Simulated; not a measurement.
# How long does CCSD(T) take for C2PSi?

C2PSi (SMILES [C]1[C]2[P][Si]12) has 4 atoms, and is taken here as neutral and with spin multiplicity 2. A run at the CCSD(T)/def2-SVP level (64 basis functions) took 10 s, on 1 thread of an Intel Xeon at 2.5 GHz (Skylake/Cascade Lake).

Neighbour distances: Si–P 2.42 Å, C–P 1.73 Å, Si–C 1.94 to 1.97 Å, C–C 1.33 Å. Single points, run with an electronic-structure code. Settings: unrestricted. Hardware for each run: 1 thread of an Intel Xeon at 2.5 GHz (Skylake/Cascade Lake).
- PBE0 (def2-TZVPD, 160 functions; also forces): 18 s; energy −706.60827 hartree, dipole 2.59 D
- MP2 (def2-TZVPP, 146 functions; 12 frozen orbitals): 17 s; energy −705.81610 hartree, correlation energy −0.50668 hartree
- CCSD(T) (def2-SVP, 64 functions; 12 frozen orbitals): 10 s; energy −705.46558 hartree, correlation energy −0.46841 hartree

No ratio to PBE0/def2-TZVPD is drawn for MP2/def2-TZVPP or CCSD(T)/def2-SVP, since the runs differ in settings.

Another geometry was used too. Neighbour distances: Si–P 2.38 Å, C–P 1.70 Å, Si–C 1.99 to 2.02 Å, C–C 1.31 Å. Single point, computed with an electronic-structure code. Settings: def2-SVP (64 functions); unrestricted; no search from other starts. r²SCAN-D4 took 5.1 s on 1 thread of an Intel Xeon at 2.5 GHz (Skylake/Cascade Lake). Result: energy −706.54772 hartree.

The CCSD(T)/def2-SVP run was launched with `dft run input.yaml --threads 1 --pin off --max-ram 2610MiB --events-out events.jsonl --progress --plain --runs-dir runs`.

Each time is the wall time of a single run on a host shared with other jobs, which makes it rough. The times of the program are those of a development build of December 2026. Unless noted, its times include a search for a lower state from other starts. The results hold for the settings shown, and need not be converged.
